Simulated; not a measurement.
How long does r²SCAN take for BGeSiH5O?

BGeSiH5O has 9 atoms, and is taken here as neutral and with spin multiplicity 1. A run at the r²SCAN-D4/def2-SVP level (103 basis functions) needed 1.7 s, on 2 threads of an Arm Neoverse V1. Every run below took under ten seconds.

Neighbour distances include: Ge–Si 2.22 Å, Si–O 1.69 Å, B–O 1.31 Å, Si–H 1.47 Å. No bond of normal length joins BGeSiH3O, H and H, which come within 0.82 Å. Single points, computed with an electronic-structure code. Hardware for each run: 2 threads of an Arm Neoverse V1.

Method     Basis                     Energy (hartree)  Wall time  Notes
r²SCAN-D4  def2-SVP (103 functions)  −2468.98992       1.7 s      no search from other starts
HF         STO-3G (42 functions)     −2438.33839       0.22 s

No cost ratio is given, since the runs differ in settings.

The r²SCAN-D4/def2-SVP run was launched with:
    dft run input.yaml --threads 2 --pin off --max-ram 4350MiB --events-out events.jsonl --progress --plain --runs-dir runs

Times are wall-clock times, each measured once on a shared host, where other jobs can slow it. The program was a development build of December 2026, and later builds may differ in speed. Unless noted, its times include a search for a lower state from other starts. The results hold for the settings shown, and need not be converged.
